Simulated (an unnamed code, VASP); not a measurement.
How long does r²SCAN take for PdCu14?

The system is a slab of composition PdCu14. A relaxation of the atoms at the r²SCAN level (15 atoms, 6×6×1 k mesh) finished in 3.1 min in the unnamed code, on 4 threads of an Arm Neoverse N1.

Starting cell: 15 atoms, edges of 4.383, 4.383 and 20.265 Å, angles of 90°, 90° and 120°. Relaxation of the atoms, run with the unnamed code. Settings: plane waves to 500 eV with PAW (an earlier set); a 6×6×1 k mesh; no spin polarisation. r²SCAN took 3.1 min on 4 threads of an Arm Neoverse N1. Result: no gap.

Another structure of this composition, at the start: 15 atoms, edges of 4.445, 4.445 and 20.381 Å, angles of 90°, 90° and 120°. Relaxation of the atoms, computed with VASP 6.6.1. Settings: plane waves to 520 eV with PAW (Cu, Pd); a 6×6×1 k mesh; no spin polarisation; PBE. Result: no gap.

The r²SCAN run was launched with:
    dft run input.yaml --threads 4 --pin off --max-ram 10240MiB --backend cpu --events-out ev --progress --plain --runs-dir out

Each time is the wall time of a single run on a shared host, where other jobs can slow it. The unnamed code was a development build of December 2026, and later builds may differ in speed. The results hold for the settings shown, and need not be converged.
